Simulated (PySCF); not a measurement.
# Timings for C6H12O: CAM-B3LYP, PBE0 and more

C6H12O (SMILES CC=C(C)COC) has 19 atoms, and is taken here as neutral and with spin multiplicity 1. An NMR calculation at the PBE0/pcSseg-1 level (179 basis functions) finished in 23 s in PySCF, on 1 thread of an Arm Neoverse V1. Every run below took under a minute.

Neighbour distances: C–O 1.40 to 1.42 Å, C–C 1.33 to 1.51 Å, C–H 1.08 to 1.10 Å. NMR calculations, computed with PySCF 2.14.0 (with in-house routines). Settings: density fitting. Each one ran with 1 thread of an Arm Neoverse V1.
- CAM-B3LYP (pcseg-1, 158 functions): 22 s; mean C shielding 121.9 ppm, mean H shielding 28.95 ppm, HOMO–LUMO gap 10.00 eV
- PBE0 (pcSseg-1, 179 functions; also field gradients): 23 s; mean C shielding 113.2 ppm, mean H shielding 28.79 ppm, HOMO–LUMO gap 7.52 eV
- WP04 (6-31G, 87 functions; continuum solvent, benzene): 13 s; mean C shielding 122.7 ppm, mean H shielding 30.36 ppm, HOMO–LUMO gap 6.64 eV

No ratio to CAM-B3LYP/pcseg-1 is drawn for PBE0/pcSseg-1 or WP04/6-31G, since the runs differ in settings.

Times are wall-clock times, each measured once on a shared host, where other jobs can slow it. Results belong to these settings; their convergence is not shown here.
